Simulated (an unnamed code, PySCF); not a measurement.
# The cost of calculations on C4H7BN2S

C4H7BN2S (SMILES CC#[N+][BH2-]SCC#N) has 15 atoms, and is taken here as neutral and with spin multiplicity 1. A run at the CCSD(T)/def2-SVP level (151 basis functions) needed 37 s in the unnamed code, on 4 threads of an Arm Neoverse V2.

Neighbour distances include: C–S 1.84 Å, B–S 1.91 Å, C–N 1.16 Å, C–C 1.44 to 1.46 Å. Single points, run with the unnamed code. Each run used 4 threads of an Arm Neoverse V2.

| Method | Basis | Energy (hartree) | Correlation energy (hartree) | Wall time | Notes |
| --- | --- | --- | --- | --- | --- |
| MP2 | def2-TZVPP (357 functions) | −688.09920 | −1.32120 | 11 s | 12 frozen orbitals |
| CCSD(T) | def2-SVP (151 functions) | −687.49129 | −1.17818 | 37 s | 12 frozen orbitals |

No cost ratio is given, since the runs differ in settings.

Another geometry was used too. Neighbour distances include: C–S 1.85 Å, B–S 1.92 Å, C–N 1.15 Å, C–C 1.42 to 1.43 Å. NMR calculation with field gradients, run with PySCF 2.14.0 (with in-house routines). Settings: pcSseg-1 (178 functions); density fitting; PBE0. Result: mean C shielding 116.6 ppm, mean H shielding 28.86 ppm, HOMO–LUMO gap 5.53 eV.

Neighbour distances include: C–S 1.85 Å, B–S 1.92 Å, C–N 1.15 Å, C–C 1.42 to 1.43 Å. Single point, run with the unnamed code. Settings: def2-SVP (151 functions); no search from other starts. r²SCAN-D4 took 2.0 s on 4 threads of an Arm Neoverse V2. Result: energy −688.63081 hartree.

The CCSD(T)/def2-SVP run was launched with `dft run input.yaml --threads 4 --pin off --max-ram 7830MiB --events-out events.jsonl --progress --plain --runs-dir runs`.

Each time is the wall time of a single run on a shared host, where other jobs can slow it. The times of the unnamed code are those of a development build of December 2026. Unless noted, its times include a search for a lower state from other starts. Results belong to these settings; their convergence is not shown here.
